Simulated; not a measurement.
How long does CCSD(T) take for CH3Al2Si?

CH3Al2Si has 7 atoms, and is taken here as neutral and with spin multiplicity 2. A run at the CCSD(T)/def2-SVP level (83 basis functions) needed 11 s, on 1 thread of an Intel Xeon 6975P-C (Granite Rapids). Every run below took under five minutes.

Neighbour distances include: Al–Si 2.50 to 2.87 Å, Al–Al 2.53 Å, Si–C 1.77 Å, Al–C 1.91 Å. Single points, computed with an electronic-structure code. Settings: unrestricted. Hardware for each run: 1 thread of an Intel Xeon 6975P-C (Granite Rapids).

Method   Basis                       Energy (hartree)  Correlation energy (hartree)  Wall time  Notes
MP2      def2-TZVPP (199 functions)  −812.72039        −0.38880                      59 s       16 frozen orbitals
CCSD(T)  def2-SVP (83 functions)     −812.40166        −0.38437                      11 s       16 frozen orbitals

No ratio is drawn from the two times, since the runs differ in settings. ⟨S²⟩ of the unrestricted determinant reaches 1.03, against 0.75 for a pure spin state. The T1 diagnostic reaches 0.048, so coupled cluster is less dependable here than usual.

The CCSD(T)/def2-SVP run was launched with:
    dft run input.yaml --threads 1 --pin off --max-ram 2610MiB --events-out events.jsonl --progress --plain --runs-dir runs

Times are wall-clock times, each measured once on a host shared with other jobs, which makes it rough. The program was a development build of December 2026, and later builds may differ in speed. Unless noted, its times include a search for a lower state from other starts. Results belong to these settings; their convergence is not shown here.
